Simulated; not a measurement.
# What PBE and CCSD(T) cost for CH3NSi

CH3NSi has 6 atoms, and is taken here as neutral and with spin multiplicity 1. A run at the CCSD(T)/def2-TZVPP level (146 basis functions) needed 11 s, on 2 threads of an Arm Neoverse V2.

Neighbour distances include: Si–N 1.74 Å, Si–C 1.92 Å, C–N 1.30 Å, Si–H 1.48 Å. Single points, run with an electronic-structure code. Settings: def2-TZVPP (146 functions). Hardware for each run: 2 threads of an Arm Neoverse V2.

| Method | Energy (hartree) | Correlation energy (hartree) | HOMO–LUMO gap (eV) | Wall time | Notes |
| --- | --- | --- | --- | --- | --- |
| PBE-D4 | −383.82942 | – | – | 1.1 s |  |
| r²SCAN-D4 | −384.00918 | – | – | 2.5 s |  |
| B3LYP-D4 | −384.11966 | – | – | 1.4 s |  |
| PBE0-D4 | −383.85704 | – | 5.22 | 1.3 s |  |
| ωB97M-V | −384.03509 | – | – | 4.7 s |  |
| CCSD(T) | −383.45069 | −0.51687 | – | 11 s | 7 frozen orbitals |

With matching settings and hardware, r²SCAN-D4 took about 2.3 times as long as PBE-D4, ωB97M-V about 4.4 times and CCSD(T) about 10 times.

The CCSD(T) run was launched with `dft run in.yaml --threads 2 --pin off --events-out ev --progress --plain --max-ram 4352MiB`.

Each time is the wall time of a single run on a host shared with other jobs, which makes it rough. The program was a development build of December 2026, and later builds may differ in speed. Unless noted, its times include a search for a lower state from other starts. Results belong to these settings; their convergence is not shown here.
